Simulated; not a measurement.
# C5H4N2OS: results and run times by method

C5H4N2OS (SMILES C=C(C=O)c1ncsn1) has 13 atoms, and is taken here as neutral and with spin multiplicity 1. A run at the CCSD(T)/def2-SVP level (150 basis functions) finished in 40 s, on 4 threads of an Arm Neoverse V2. Every run below took under a minute.

Neighbour distances include: N–S 1.67 Å, C–S 1.74 Å, C–O 1.21 Å, C–N 1.30 to 1.38 Å. Single points, run with an electronic-structure code. Hardware for each run: 4 threads of an Arm Neoverse V2.

| Method | Basis | Energy (hartree) | Correlation energy (hartree) | Wall time | Notes |
| --- | --- | --- | --- | --- | --- |
| MP2 | def2-TZVPP (346 functions) | −774.64210 | −1.57090 | 12 s | 13 frozen orbitals |
| CCSD(T) | def2-SVP (150 functions) | −773.86479 | −1.37086 | 40 s | 13 frozen orbitals |

No ratio is drawn from the two times, since the runs differ in settings.

Another geometry was used too. Neighbour distances include: N–S 1.62 Å, C–S 1.73 Å, C–O 1.20 Å, C–N 1.28 to 1.36 Å. Single point, run with an electronic-structure code. Settings: def2-SVP (150 functions); no search from other starts. r²SCAN-D4 took 2.0 s on 4 threads of an Arm Neoverse V2. Result: energy −775.18071 hartree.

The CCSD(T)/def2-SVP run was launched with `dft run input.yaml --threads 4 --pin off --max-ram 7830MiB --events-out events.jsonl --progress --plain --runs-dir runs`.

Times are wall-clock times, each measured once on a host shared with other jobs, which makes it rough. The times of the program are those of a development build of December 2026. Unless noted, its times include a search for a lower state from other starts. The results hold for the settings shown, and need not be converged.
